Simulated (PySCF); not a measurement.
# The cost of calculations on C7H15O

C7H15O (SMILES CC(C)C(C)CC[O-]) has 23 atoms, and is taken here with a charge of −1 and with spin multiplicity 1. An NMR calculation at the PBE0/pcSseg-1 level (211 basis functions) took 53 s in PySCF, on 1 thread of an Arm Neoverse V1.

Neighbour distances: C–O 1.33 Å, C–C 1.52 to 1.55 Å, C–H 1.10 to 1.15 Å. NMR calculation, run with PySCF 2.14.0 (with in-house routines). Settings: pcSseg-1 (211 functions); density fitting. PBE0 took 53 s on 1 thread of an Arm Neoverse V1. Result: mean C shielding 146.3 ppm, mean H shielding 29.56 ppm, HOMO–LUMO gap 4.36 eV.

The geometry is the same as above. Single point, computed with PySCF 2.14.0 (with in-house routines). Settings: ma-def2-SVP (219 functions); density fitting; continuum solvent, dimethylsulfoxide. ωB97X-D3(BJ) took 29 s on 1 thread of an Arm Neoverse V1. Result: energy −351.03824 hartree, HOMO–LUMO gap 9.16 eV.

Each time is the wall time of a single run on a shared host, where other jobs can slow it. Results belong to these settings; their convergence is not shown here.
